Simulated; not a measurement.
# The cost of calculations on C5H7NO

C5H7NO (SMILES NC1=CCC=C1O) has 14 atoms, and is taken here as neutral and with spin multiplicity 1. A run at the CCSD(T)/def2-SVP level (133 basis functions) took 66 s, on 2 threads of an Intel Xeon at 2.5 GHz (Skylake/Cascade Lake). Every run below took under five minutes.

Neighbour distances include: C–O 1.35 Å, C–N 1.40 Å, C–C 1.35 to 1.51 Å, O–H 0.97 Å. Single points, run with an electronic-structure code. Each run used 2 threads of an Intel Xeon at 2.5 GHz (Skylake/Cascade Lake).

| Method | Basis | Energy (hartree) | Correlation energy (hartree) | Wall time | Notes |
| --- | --- | --- | --- | --- | --- |
| MP2 | def2-TZVPP (315 functions) | −324.06122 | −1.24949 | 37 s | 7 frozen orbitals |
| CCSD(T) | def2-SVP (133 functions) | −323.54413 | −1.10087 | 66 s | 7 frozen orbitals |

No cost ratio is given, since the runs differ in settings.

Another geometry was used too. Neighbour distances include: C–O 1.36 Å, C–N 1.40 Å, C–C 1.34 to 1.49 Å, O–H 0.96 Å. Single point, run with an electronic-structure code. Settings: def2-SVP (133 functions); no search from other starts. r²SCAN-D4 took 5.4 s on 2 threads of an Intel Xeon at 2.5 GHz (Skylake/Cascade Lake). Result: energy −324.26193 hartree, HOMO–LUMO gap 4.06 eV.

The CCSD(T)/def2-SVP run was launched with `dft run input.yaml --threads 2 --pin off --max-ram 5220MiB --events-out events.jsonl --progress --plain --runs-dir runs`.

Each time is the wall time of a single run on a shared host, where other jobs can slow it. The program was a development build of December 2026, and later builds may differ in speed. Unless noted, its times include a search for a lower state from other starts. The results hold for the settings shown, and need not be converged.
